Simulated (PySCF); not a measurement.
# The cost of calculations on C3H10O2SSi2

C3H10O2SSi2 (SMILES CS[Si]1(C)CO[SiH2]O1) has 18 atoms, and is taken here as neutral and with spin multiplicity 1. A run at the B3LYP/def2-SVP level (174 basis functions) needed 12 s in PySCF, on 1 thread of an AMD EPYC 7B13 (Zen 3).

Neighbour distances include: Si–S 2.14 Å, C–S 1.82 Å, Si–O 1.62 to 1.65 Å, Si–C 1.90 to 1.93 Å. Single point, run with PySCF 2.14.0 (with in-house routines). Settings: def2-SVP (174 functions); density fitting; continuum solvent, acetonitrile. B3LYP took 12 s on 1 thread of an AMD EPYC 7B13 (Zen 3). Result: energy −1247.65293 hartree, HOMO–LUMO gap 6.86 eV, dipole 3.33 D.

The geometry is the same as above. NMR calculation, computed with PySCF 2.14.0 (with in-house routines). Settings: pcSseg-1 (207 functions); density fitting; continuum solvent, acetonitrile. KT2 took 26 s on 1 thread of an AMD EPYC 7B13 (Zen 3). Result: mean C shielding 160.3 ppm, mean H shielding 28.90 ppm, HOMO–LUMO gap 4.91 eV.

Times are wall-clock times, each measured once on a host shared with other jobs, which makes it rough. The results hold for the settings shown, and need not be converged.
